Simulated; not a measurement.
# C2H8Sn at 3 levels of theory: results, times and hardware

C2H8Sn has 11 atoms, and is taken here as neutral and with spin multiplicity 3, which need not be its ground state. A run at the PBE0-D4/def2-TZVP level (160 basis functions) finished in 3.2 s, on 4 threads of an Arm Neoverse V2. Every run below took under ten seconds.

Neighbour distances: Sn–C 2.16 Å, C–C 1.52 Å, Sn–H 1.72 Å, C–H 1.10 Å. Single points, computed with an electronic-structure code. Settings: def2-TZVP (160 functions); unrestricted; no search from other starts; core potential. Hardware for each run: 4 threads of an Arm Neoverse V2.
- PBE-D4 (started from an earlier run): 2.4 s; energy −294.98252 hartree
- r²SCAN-D4 (started from an earlier run): 4.6 s; energy −295.12904 hartree
- PBE0-D4: 3.2 s; energy −295.00460 hartree

No ratio to PBE-D4 is drawn for r²SCAN-D4 or PBE0-D4, because of different settings or a start from an earlier run.

The PBE0-D4 run was launched with `dft run in.yaml --threads 4 --pin off --events-out ev --progress --plain --max-ram 3916MiB`.

Each time is the wall time of a single run on a shared host, where other jobs can slow it. The times of the program are those of a development build of December 2026. Results belong to these settings; their convergence is not shown here.
